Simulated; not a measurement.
Ba8SrZr7O24 at 2 levels of theory: results, times and hardware

The system is a supercell of composition Ba8SrZr7O24 with a charge of −2 per cell. A relaxation of the atoms at the HSE06 level (40 atoms, 1×1×1 shifted k mesh) needed 22 s, on one NVIDIA GB200 GPU and 8 threads of an Arm Neoverse V2. Every run below took under a minute.

Starting cell: 40 atoms, edges of 8.362 Å, angles of 90°, 14.62 Å³ per atom. Relaxation of the atoms, computed with an electronic-structure code. Further output: populations and analysis of states. Settings: plane waves to 420 eV with PAW; a 1×1×1 shifted k mesh; no spin polarisation; symmetry off. HSE06 took 22 s on one NVIDIA GB200 GPU and 8 threads of an Arm Neoverse V2. Result: gap 5.28 eV.

Starting cell: 40 atoms, edges of 8.362 Å, angles of 90°, 14.62 Å³ per atom. Its atoms' positions may differ from those above. Relaxation of the atoms, computed with an electronic-structure code. Further output: populations. Settings: plane waves to 420 eV with PAW; a 1×1×1 shifted k mesh; no spin polarisation; symmetry off. PBEsol took 4.0 s on one NVIDIA GB200 GPU and 8 threads of an Arm Neoverse V2. Result: gap 3.61 eV.

The HSE06 run was launched with:
    dft run in.yaml --threads 8 --pin off --max-ram 118750MiB --runs-dir r --events-out ev --progress --plain --backend cuda --devices 0, --max-vram 170GiB

Each time is the wall time of a single run on a shared host, where other jobs can slow it. Other jobs may have used the GPU too. The times of the program are those of a development build of December 2026. Gaps lie between the cell's highest filled and lowest empty level on the k mesh. The 1×1×1 mesh is coarse, and a denser one would cost more. The results hold for the settings shown, and need not be converged.
